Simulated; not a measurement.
# The cost of calculations on ScGa2As3

The system is a crystal of composition ScGa2As3. A run at the r²SCAN level (6 atoms, 12×12×12 k mesh) finished in 2.5 min, on 1 thread of an Intel Xeon Platinum 8488C (Sapphire Rapids).

Cell: 6 atoms, space group I-4m2, edges of 9.455 Å, angles of 154.8°, 154.8° and 35.9°, 25.45 Å³ per atom. Single points with forces and stress, run with an electronic-structure code. Settings: a 12×12×12 k mesh; no spin polarisation. Each one ran with 1 thread of an Intel Xeon Platinum 8488C (Sapphire Rapids).

| Method | Basis | Gap (eV) | Pressure (GPa) | Largest force (eV/Å) | Wall time | Notes |
| --- | --- | --- | --- | --- | --- | --- |
| PBE | PAW, 420 eV | 0.41 | 0.0 | 0.004 | 6.4 min | also bands on a path, DOS, Bader charges and populations |
| r²SCAN | PAW, 500 eV | 0.78 | −1.9 | 0.126 | 2.5 min |  |

No cost ratio is given, since the runs differ in settings.

The r²SCAN run was launched with `dft run input.yaml --threads 1 --pin off --max-ram 2560MiB --backend cpu --events-out ev --progress --plain --runs-dir out`.

Times are wall-clock times, each measured once on a shared host, where other jobs can slow it. The times of the program are those of a development build of December 2026. Gaps are read on the k mesh, which can miss the band edges. The results hold for the settings shown, and need not be converged.
